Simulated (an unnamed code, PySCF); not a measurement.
# How long does CCSD(T) take for C3H7NSi?

C3H7NSi (SMILES CC([SiH3])C#N) has 12 atoms, and is taken here as neutral and with spin multiplicity 1. A run at the CCSD(T)/def2-SVP level (109 basis functions) needed 6.6 s in the unnamed code, on 2 threads of an Intel Xeon at 2.7 GHz.

Neighbour distances include: Si–C 1.92 Å, C–N 1.16 Å, C–C 1.46 to 1.54 Å, Si–H 1.49 Å. Single points, run with the unnamed code. Hardware for each run: 2 threads of an Intel Xeon at 2.7 GHz.
- MP2 (def2-TZVPP, 264 functions; 9 frozen orbitals): 6.0 s; energy −461.94133 hartree, correlation energy −0.81319 hartree
- CCSD(T) (def2-SVP, 109 functions; 9 frozen orbitals): 6.6 s; energy −461.57533 hartree, correlation energy −0.74397 hartree

No ratio is drawn from the two times, since the runs differ in settings.

Another geometry was used too. Neighbour distances include: Si–C 1.93 Å, C–N 1.15 Å, C–C 1.43 to 1.53 Å, Si–H 1.46 Å. NMR calculation with field gradients, run with PySCF 2.14.0 (with in-house routines). Settings: pcSseg-1 (127 functions); density fitting; PBE0. Result: mean C shielding 137.2 ppm, mean H shielding 29.11 ppm, HOMO–LUMO gap 8.79 eV.

Another geometry was used too. Neighbour distances include: Si–C 1.93 Å, C–N 1.14 Å, C–C 1.43 to 1.53 Å, Si–H 1.46 Å. Single point, computed with the unnamed code. Settings: def2-SVP (109 functions); no search from other starts. r²SCAN-D4 took 1.5 s on 2 threads of an Intel Xeon at 2.7 GHz. Result: energy −462.39774 hartree.

The CCSD(T)/def2-SVP run was launched with `dft run input.yaml --threads 2 --pin off --max-ram 4350MiB --events-out events.jsonl --progress --plain --runs-dir runs`.

Each time is the wall time of a single run on a shared host, where other jobs can slow it. The times of the unnamed code are those of a development build of December 2026. Unless noted, its times include a search for a lower state from other starts. The results hold for the settings shown, and need not be converged.
